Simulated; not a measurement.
# SiF at 15 levels of theory: results, times and hardware

SiF has 2 atoms, and is taken here with a charge of +1 and with spin multiplicity 3, which need not be its ground state. A run at the CCSD(T)/def2-QZVPP level (127 basis functions) finished in 29 s, on one NVIDIA H100 GPU and 2 threads of an AMD EPYC 7R13 (Zen 3). Every run below took under five minutes.

Neighbour distances: Si–F 1.55 Å. Single points, computed with an electronic-structure code.

| Method | Basis | Energy (hartree) | Correlation energy (hartree) | Wall time | Hardware | Notes |
| --- | --- | --- | --- | --- | --- | --- |
| PBE | cc-pVDZ (32 functions) | −388.61941 | – | 1.1 s | 1 thread, Intel Xeon at 2.5 GHz | unrestricted |
| r²SCAN | cc-pVDZ (32 functions) | −388.79539 | – | 2.9 s | 1 thread, Intel Xeon at 2.5 GHz | unrestricted |
| HF | cc-pVDZ (32 functions) | −387.95833 | – | 1.5 s | 1 thread, Intel Xeon at 2.5 GHz | unrestricted |
| B3LYP | cc-pVDZ (32 functions) | −388.87369 | – | 1.2 s | 1 thread, Intel Xeon at 2.5 GHz | unrestricted |
| PBE0 | cc-pVDZ (32 functions) | −388.64272 | – | 1.4 s | 1 thread, Intel Xeon at 2.5 GHz | unrestricted |
| ωB97M-V | cc-pVDZ (32 functions) | −388.81455 | – | 4.4 s | 1 thread, Intel Xeon at 2.5 GHz | unrestricted |
| B2PLYP | cc-pVDZ (32 functions) | −388.67000 | – | 2.6 s | 1 thread, Intel Xeon at 2.5 GHz | 6 frozen orbitals; unrestricted |
| MP2 | STO-3G (14 functions) | −383.33837 | −0.04112 | 1.1 s | 1 thread, Intel Xeon at 2.5 GHz | 6 frozen orbitals; unrestricted |
| RPA@PBE | cc-pVDZ (32 functions) | −388.29687 | −0.36483 | 1.9 s | 1 thread, Intel Xeon at 2.5 GHz | 6 frozen orbitals; unrestricted |
| FIC-NEVPT4(SD)(8,6) | 6-31G (22 functions) | −388.02393 | – | 6.0 s | 1 thread, Intel Xeon at 2.5 GHz | frozen core; restricted open-shell |
| CCSD(T) | cc-pVDZ (32 functions) | −388.19171 | −0.23338 | 4.5 s | 1 thread, Intel Xeon at 2.5 GHz | 6 frozen orbitals; unrestricted |
| CCSD(T) | def2-QZVPP (127 functions) | −388.37013 | −0.33005 | 29 s | 1 × NVIDIA H100 + 2 threads, AMD EPYC 7R13 (Zen 3) | 6 frozen orbitals; unrestricted |
| CCSDT | cc-pVDZ (32 functions) | −388.81551 | −0.23420 | 9.0 s | 1 thread, Intel Xeon at 2.5 GHz | 6 frozen orbitals; unrestricted; scalar-relativistic |
| CCSDT(Q) | cc-pVDZ (32 functions) | −388.19289 | −0.23455 | 18 s | 1 thread, Intel Xeon at 2.5 GHz | 6 frozen orbitals; unrestricted |
| CCSDTQ | 6-31G (22 functions) | −388.02885 | −0.15015 | 1.9 min | 1 thread, Intel Xeon at 2.5 GHz | 6 frozen orbitals; unrestricted |
| full CI | 6-31G (22 functions) | −388.02881 | – | 1.8 min | 1 thread, Intel Xeon at 2.5 GHz | 6 frozen orbitals; restricted open-shell |

No ratio to PBE/cc-pVDZ is drawn for the higher levels, because of different hardware or settings or searches for a lower state. CCSDT(Q)/cc-pVDZ lies 1.18 millihartree below CCSD(T)/cc-pVDZ.

The CCSD(T)/def2-QZVPP run was launched with `dft run in.yaml --threads 2 --pin off --events-out ev --progress --plain --max-ram 24576MiB --backend cuda --devices 0, --max-vram 18GiB`.

Times are wall-clock times, each measured once on a shared host, where other jobs can slow it. Other jobs may have used the GPU too. The times of the program are those of a development build of December 2026. Unless noted, its times include a search for a lower state from other starts. Results belong to these settings; their convergence is not shown here.
